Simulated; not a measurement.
# MgAlBH4O: results and run times by method

MgAlBH4O has 8 atoms, and is taken here as neutral and with spin multiplicity 1. A run at the CCSD(T)/def2-TZVPP level (192 basis functions) finished in 24 s, on 2 threads of an AMD EPYC 9R45 (Zen 5). Every run below took under a minute.

Neighbour distances include: Mg–Al 2.78 Å, Al–O 1.81 Å, Mg–O 2.08 Å, Al–B 2.08 Å. Single points, run with an electronic-structure code. Settings: def2-TZVPP (192 functions). Each run used 2 threads of an AMD EPYC 9R45 (Zen 5).
- PBE-D4: 1.0 s; energy −544.68431 hartree
- r²SCAN-D4: 1.8 s; energy −544.95518 hartree
- B3LYP-D4: 1.1 s; energy −545.12647 hartree
- PBE0-D4: 1.2 s; energy −544.72814 hartree, HOMO–LUMO gap 3.09 eV
- ωB97M-V: 3.9 s; energy −544.98926 hartree
- CCSD(T) (8 frozen orbitals): 24 s; energy −544.16879 hartree, correlation energy −0.70982 hartree

With matching settings and hardware, r²SCAN-D4 took about 1.8 times as long as PBE-D4, ωB97M-V about 3.9 times and CCSD(T) about 24 times.

The CCSD(T) run was launched with `dft run in.yaml --threads 2 --pin off --events-out ev --progress --plain --max-ram 4352MiB`.

Times are wall-clock times, each measured once on a shared host, where other jobs can slow it. The times of the program are those of a development build of December 2026. Unless noted, its times include a search for a lower state from other starts. Results belong to these settings; their convergence is not shown here.
